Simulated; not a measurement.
# Cu12S: results and run times by method

Cu12S has 13 atoms, and is taken here as neutral and with spin multiplicity 1. A run at the RPA@PBE/def2-SVP level (390 basis functions) finished in 12 s, on one NVIDIA H100 GPU and 2 threads of an AMD EPYC 7R13 (Zen 3), building on an earlier run. Every run below took under a minute.

Neighbour distances: Cu–Cu 2.30 to 2.84 Å, Cu–S 2.23 to 2.25 Å. Single points, run with an electronic-structure code. Settings: no search from other starts; started from an earlier run. Each run used one NVIDIA H100 GPU and 2 threads of an AMD EPYC 7R13 (Zen 3).

| Method | Basis | Energy (hartree) | Correlation energy (hartree) | HOMO–LUMO gap (eV) | Wall time | Notes |
| --- | --- | --- | --- | --- | --- | --- |
| PBE-D4 | def2-SVP (390 functions) | −20078.97938 | – | 0.70 | 10 s |  |
| r²SCAN-D4 | def2-TZVP (577 functions) | −20084.90628 | – | 0.80 | 11 s | density fitting |
| B3LYP-D4 | def2-TZVP (577 functions) | −20085.61611 | – | 1.62 | 11 s | density fitting |
| PBE0-D4 | def2-SVP (390 functions) | −20078.94447 | – | 1.82 | 11 s |  |
| MP2 | def2-SVP (390 functions) | −20066.22002 | −4.26463 | – | 8.0 s | 113 frozen orbitals |
| RPA@PBE | def2-SVP (390 functions) | −20066.83512 | −5.40035 | – | 12 s | 113 frozen orbitals |

No ratio to PBE-D4/def2-SVP is drawn for the higher levels, because of different settings or a start from an earlier run.

The RPA@PBE/def2-SVP run was launched with `dft run in.yaml --threads 2 --pin off --events-out ev --progress --plain --max-ram 32768MiB --backend cuda --devices 0, --max-vram 18GiB`.

Each time is the wall time of a single run on a shared host, where other jobs can slow it. Other jobs may have used the GPU too. The program was a development build of December 2026, and later builds may differ in speed. The results hold for the settings shown, and need not be converged.
